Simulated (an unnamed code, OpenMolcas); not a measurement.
# CH2F2N at 2 levels of theory: results, times and hardware

CH2F2N has 6 atoms, and is taken here with a charge of −1 and with spin multiplicity 1. A run at the PBE0/def2-QZVPD level (324 basis functions) took 9.0 s in the unnamed code, on 2 threads of an Intel Xeon Platinum 8259CL (Cascade Lake).

Neighbour distances: C–F 1.35 Å, C–N 1.37 Å, N–H 1.01 Å. Single point, computed with OpenMolcas 26.06. Settings: 6-31G (40 functions), CCSD (4 frozen orbitals). Result: energy −292.54039 hartree, correlation energy −0.44358 hartree.

The highest filled level lies above zero in at least one run, where the extra charge is then held only by the finite basis.

The geometry is the same as above. Single point, computed with the unnamed code. Settings: def2-QZVPD (324 functions). PBE0 took 9.0 s on 2 threads of an Intel Xeon Platinum 8259CL (Cascade Lake). Result: energy −293.51691 hartree, HOMO–LUMO gap 2.36 eV.

The highest filled level lies above zero in at least one run, where the extra charge is then held only by the finite basis.

The PBE0/def2-QZVPD run was launched with `dft run input.yaml --threads 2 --pin off --max-ram 5400MiB --backend cpu --events-out ev --progress --plain --runs-dir out`.

Times are wall-clock times, each measured once on a host shared with other jobs, which makes it rough. The times of the unnamed code are those of a development build of December 2026. Unless noted, its times include a search for a lower state from other starts. The results hold for the settings shown, and need not be converged.
